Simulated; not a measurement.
# Timings for W24CuS48: PBE, HSE06 and more

The system is a supercell of composition W24CuS48 with a charge of +1 per cell. A run at the HSE06 level (73 atoms, 1×1×1 shifted k mesh) needed 24 s, on one NVIDIA H100 GPU and 4 threads of an AMD EPYC 7R13 (Zen 3), building on an earlier run. Every run below took under a minute.

Cell: 73 atoms, edges of 10.833, 10.833 and 12.165 Å, angles of 90°, 90° and 120°, 16.93 Å³ per atom. Single points with forces, computed with an electronic-structure code. Settings: no spin polarisation. Hardware for each run: one NVIDIA H100 GPU and 4 threads of an AMD EPYC 7R13 (Zen 3).

| Method | Basis | k mesh | Gap (eV) | Largest force (eV/Å) | Wall time | Notes |
| --- | --- | --- | --- | --- | --- | --- |
| PBE | PAW (an earlier set), 420 eV | 2×2×2 shifted | 1.08 | 0.069 | 9.3 s | started from an earlier run; also populations and analysis of states |
| r²SCAN | PAW (an earlier set), 500 eV | 2×2×2 shifted | 1.23 | 0.265 | 9.2 s |  |
| HSE06 | PAW (an earlier set), 420 eV | 1×1×1 shifted | 2.34 | 0.575 | 24 s | started from an earlier run; also populations and analysis of states |

No ratio to PBE is drawn for r²SCAN or HSE06, since the runs differ in settings.

Times are wall-clock times, each measured once on a shared host, where other jobs can slow it. Other jobs may have used the GPU too. The program was a development build of December 2026, and later builds may differ in speed. Gaps lie between the cell's highest filled and lowest empty level on the k mesh. The results hold for the settings shown, and need not be converged.
